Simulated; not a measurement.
# Timings for C2H4FGeN: r²SCAN50 and PBE0-DH

C2H4FGeN (SMILES N#C[CH2][GeH2][F]) has 9 atoms, and is taken here as neutral and with spin multiplicity 3, which need not be its ground state. A run at the PBE0-DH/def2-mTZVP level (124 basis functions) needed 11 s, on 4 threads of an Arm Neoverse V1. Every run below took under five minutes.

Neighbour distances include: Ge–F 1.74 Å, Ge–C 1.97 Å, C–N 1.15 Å, C–C 1.44 Å. Single point with forces, computed with an electronic-structure code. Settings: ANO-RCC-VTZP (219 functions); unrestricted; scalar-relativistic. r²SCAN50 took 1.8 min on 4 threads of an Arm Neoverse V1. Result: energy −2331.80617 hartree, dipole 0.50 D.

Another geometry was used too. Neighbour distances include: Ge–F 1.84 Å, Ge–C 2.12 Å, C–N 0.99 Å, C–C 1.42 Å. The geometry need not be a minimum. Single point, run with an electronic-structure code. Settings: def2-mTZVP (124 functions); unrestricted. PBE0-DH (13 frozen orbitals) took 11 s on 4 threads of an Arm Neoverse V1. Result: energy −2309.32015 hartree.

The PBE0-DH/def2-mTZVP run was launched with `dft run in.yaml --threads 4 --pin off --events-out ev --progress --plain --max-ram 10444MiB`.

Times are wall-clock times, each measured once on a host shared with other jobs, which makes it rough. The times of the program are those of a development build of December 2026. Unless noted, its times include a search for a lower state from other starts. The results hold for the settings shown, and need not be converged.
